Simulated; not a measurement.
# What r²SCANh and PBE0-DH cost for C2H7GaO2

C2H7GaO2 has 12 atoms, and is taken here with a charge of +1 and with spin multiplicity 2. A run at the PBE0-DH/pcseg-2 level (261 basis functions) took 34 s, on 4 threads of an Intel Xeon Platinum 8581C (Emerald Rapids). Every run below took under a minute.

Neighbour distances include: Ga–O 2.23 Å, Ga–C 2.03 Å, C–O 1.42 to 1.45 Å, C–C 1.51 Å. Single point with forces, computed with an electronic-structure code. Settings: aug-cc-pVDZ (191 functions); unrestricted; no search from other starts; density fitting. r²SCANh-D3(BJ) took 6.0 s on 4 threads of an Intel Xeon Platinum 8581C (Emerald Rapids). Result: energy −2155.20505 hartree.

Another geometry was used too. Neighbour distances include: Ga–O 2.16 Å, Ga–C 2.08 Å, C–O 1.44 to 1.48 Å, C–C 1.46 Å. The geometry need not be a minimum. Single point with forces, run with an electronic-structure code. Settings: pcseg-2 (261 functions); unrestricted. PBE0-DH (13 frozen orbitals) took 34 s on 4 threads of an Intel Xeon Platinum 8581C (Emerald Rapids). Result: energy −2154.83093 hartree.

The PBE0-DH/pcseg-2 run was launched with `dft run in.yaml --threads 4 --pin off --events-out ev --progress --plain --max-ram 10444MiB`.

Times are wall-clock times, each measured once on a shared host, where other jobs can slow it. The program was a development build of December 2026, and later builds may differ in speed. Unless noted, its times include a search for a lower state from other starts. Results belong to these settings; their convergence is not shown here.
